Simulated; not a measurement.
# Timings for NaGa47O72: PBEsol and HSE06

The system is a supercell of composition NaGa47O72 with a charge of −2 per cell. A run at the HSE06 level (120 atoms, 1×1×1 shifted k mesh) finished in 55 s, on one NVIDIA GB200 GPU and 8 threads of an Arm Neoverse V2. Every run below took under a minute.

Cell: 120 atoms, edges of 12.277, 9.142 and 11.621 Å, angles of 90°, 103.7° and 90°, 10.56 Å³ per atom. Single point with forces, populations and analysis of states, run with an electronic-structure code. Settings: plane waves to 420 eV with PAW; a 1×1×1 shifted k mesh; no spin polarisation; symmetry off. HSE06 took 55 s on one NVIDIA GB200 GPU and 8 threads of an Arm Neoverse V2. Result: gap 4.47 eV, largest force 0.260 eV/Å.

Starting cell: 120 atoms, edges of 12.277, 9.142 and 11.621 Å, angles of 90°, 103.7° and 90°, 10.56 Å³ per atom. Its atoms' positions may differ from those above. Relaxation of the atoms, computed with an electronic-structure code. Further output: populations. Settings: plane waves to 420 eV with PAW; a 1×1×1 shifted k mesh; no spin polarisation; symmetry off. PBEsol took 7.5 s on one NVIDIA GB200 GPU and 8 threads of an Arm Neoverse V2. Result: gap 2.88 eV.

The HSE06 run was launched with `dft run in.yaml --threads 8 --pin off --max-ram 118750MiB --runs-dir r --events-out ev --progress --plain --backend cuda --devices 0, --max-vram 170GiB`.

Times are wall-clock times, each measured once on a host shared with other jobs, which makes it rough. Other jobs may have used the GPU too. The times of the program are those of a development build of December 2026. Gaps lie between the cell's highest filled and lowest empty level on the k mesh. Results belong to these settings; their convergence is not shown here.
